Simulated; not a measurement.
# How long does CCSD(T) take for CH2NaO?

CH2NaO has 5 atoms, and is taken here as neutral and with spin multiplicity 2. A run at the CCSD(T)/def2-TZVPP level (122 basis functions) took 44 s, on 2 threads of an Arm Neoverse V2. Every run below took under a minute.

Neighbour distances: Na–O 2.14 Å, Na–C 2.47 Å, C–O 1.28 Å, C–H 1.10 Å. Single points, run with an electronic-structure code. Settings: def2-TZVPP (122 functions); unrestricted. Hardware for each run: 2 threads of an Arm Neoverse V2.
- PBE-D4: 2.8 s; energy −276.59460 hartree
- r²SCAN-D4: 5.5 s; energy −276.74744 hartree
- B3LYP-D4: 2.5 s; energy −276.85689 hartree
- PBE0-D4: 2.6 s; energy −276.60497 hartree
- ωB97M-V: 11 s; energy −276.77285 hartree
- CCSD(T) (3 frozen orbitals): 44 s; energy −276.36104 hartree, correlation energy −0.60647 hartree

No ratio to PBE-D4 is drawn for the higher levels, because of different settings or searches for a lower state.

The CCSD(T) run was launched with `dft run in.yaml --threads 2 --pin off --events-out ev --progress --plain --max-ram 4352MiB`.

Each time is the wall time of a single run on a host shared with other jobs, which makes it rough. The times of the program are those of a development build of December 2026. Unless noted, its times include a search for a lower state from other starts. Results belong to these settings; their convergence is not shown here.
